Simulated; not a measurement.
# What PBE and r²SCAN cost for NaAlTe2

The system is a crystal of composition NaAlTe2. A run at the r²SCAN level (8 atoms, 6×6×6 k mesh) took 49 s, on 1 thread of an Arm Neoverse V2. Every run below took under a minute.

Cell: 8 atoms, space group I4/mcm, edges of 6.774 Å, angles of 104.8°, 104.8° and 119.2°, 29.24 Å³ per atom. Single points with forces and stress, run with an electronic-structure code. Settings: no spin polarisation.

| Method | Basis | k mesh | Gap (eV) | Pressure (GPa) | Largest force (eV/Å) | Wall time | Hardware | Notes |
| --- | --- | --- | --- | --- | --- | --- | --- | --- |
| PBE | PAW, 420 eV | 4×4×4 | 1.34 | 0.8 | 0.200 | 4.7 s | 4 threads, Arm Neoverse N1 |  |
| r²SCAN | PAW, 500 eV | 6×6×6 | 1.77 | 0.1 | 0.011 | 49 s | 1 thread, Arm Neoverse V2 | also populations |

No cost ratio is given, since the runs differ in hardware and settings.

The r²SCAN run was launched with `dft run input.yaml --threads 1 --pin off --max-ram 2560MiB --backend cpu --events-out ev --progress --plain --runs-dir out`.

Each time is the wall time of a single run on a host shared with other jobs, which makes it rough. The times of the program are those of a development build of December 2026. Gaps are read on the k mesh, which can miss the band edges. The results hold for the settings shown, and need not be converged.
